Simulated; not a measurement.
# How long does r²SCAN take for CBrOSi?

CBrOSi (SMILES O=[Si]=[C]Br) has 4 atoms, and is taken here as neutral and with spin multiplicity 2. A run at the r²SCAN-D4/def2-SVP level (78 basis functions) needed 2.2 s, on 1 thread of an Intel Xeon 6975P-C (Granite Rapids). Every run below took under ten seconds.

Neighbour distances: C–Br 1.89 Å, Si–O 1.50 Å, Si–C 1.77 Å. Single points, run with an electronic-structure code. Settings: unrestricted. Each one ran with 1 thread of an Intel Xeon 6975P-C (Granite Rapids).

| Method | Basis | Energy (hartree) | Wall time | Notes |
| --- | --- | --- | --- | --- |
| r²SCAN-D4 | def2-SVP (78 functions) | −2976.25548 | 2.2 s | no search from other starts |
| HF | STO-3G (37 functions) | −2941.31830 | 1.6 s |  |

No ratio is drawn from the two times, since the runs differ in settings. ⟨S²⟩ of the unrestricted determinant reaches 1.81, against 0.75 for a pure spin state.

The r²SCAN-D4/def2-SVP run was launched with `dft run input.yaml --threads 1 --pin off --max-ram 2610MiB --events-out events.jsonl --progress --plain --runs-dir runs`.

Each time is the wall time of a single run on a host shared with other jobs, which makes it rough. The times of the program are those of a development build of December 2026. Unless noted, its times include a search for a lower state from other starts. The results hold for the settings shown, and need not be converged.
